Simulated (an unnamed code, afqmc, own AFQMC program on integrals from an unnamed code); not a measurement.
# What PBE and CCSDT(Q) cost for MoOCl

MoOCl has 3 atoms, and is taken here with a charge of +1 and with spin multiplicity 3, which need not be its ground state. A run at the CCSDT(Q)/def2-SVP level (63 basis functions) took 24 s in the unnamed code, on one NVIDIA H100 GPU and 1 thread of an AMD EPYC 7R13 (Zen 3).

Neighbour distances: Mo–Cl 2.34 Å, Mo–O 1.67 Å. Single points, run with the unnamed code. Settings: def2-SVP (63 functions); core potential.

| Method | Energy (hartree) | Correlation energy (hartree) | Wall time | Hardware | Notes |
| --- | --- | --- | --- | --- | --- |
| PBE | −602.89837 | – | 2.6 s | 1 thread, AMD EPYC 7R13 (Zen 3) | unrestricted |
| r²SCAN | −603.09614 | – | 3.8 s | 1 thread, AMD EPYC 7R13 (Zen 3) | unrestricted |
| HF | −601.41862 | – | 7.0 s | 1 thread, AMD EPYC 7R13 (Zen 3) | unrestricted |
| B3LYP | −603.15526 | – | 2.8 s | 1 thread, AMD EPYC 7R13 (Zen 3) | unrestricted |
| PBE0 | −602.87602 | – | 2.7 s | 1 thread, AMD EPYC 7R13 (Zen 3) | unrestricted |
| ωB97M-V | −602.98251 | – | 21 s | 1 thread, AMD EPYC 7R13 (Zen 3) | unrestricted |
| B2PLYP | −602.74122 | – | 4.2 s | 1 thread, AMD EPYC 7R13 (Zen 3) | 10 frozen orbitals; unrestricted |
| RPA@PBE | −602.07633 | −0.72187 | 5.0 s | 1 thread, AMD EPYC 7R13 (Zen 3) | 10 frozen orbitals; unrestricted |
| CCSD(T) | −601.90663 | −0.50928 | 35 s | 1 thread, AMD EPYC 7R13 (Zen 3) | 10 frozen orbitals; restricted open-shell |
| CCSDT(Q) | −601.90722 | −0.50986 | 24 s | 1 × NVIDIA H100 + 1 thread, AMD EPYC 7R13 (Zen 3) | 10 frozen orbitals; restricted open-shell |

No ratio to PBE is drawn for the higher levels, because of different hardware or settings or searches for a lower state. ⟨S²⟩ of the unrestricted determinant reaches 2.57, against 2.00 for a pure spin state. CCSDT(Q) lies 0.59 millihartree below CCSD(T).

The geometry is the same as above. Single point, computed with afqmc (an in-house AFQMC program). Settings: def2-TZVP (108 functions); restricted open-shell; 18 correlated electrons; integrals made beforehand. AFQMC/CISD (phaseless, with the CISD trial state; statistical error 0.63 millihartree) result: energy −602.30531 hartree.

The CCSDT(Q)/def2-SVP run was launched with `dft run in.yaml --threads 1 --pin off --events-out ev --progress --plain --max-ram 24576MiB --backend cuda --devices 0, --max-vram 18GiB`.

Each time is the wall time of a single run on a host shared with other jobs, which makes it rough. Other jobs may have used the GPU too. The times of the unnamed code are those of a development build of December 2026. Unless noted, its times include a search for a lower state from other starts. The results hold for the settings shown, and need not be converged.
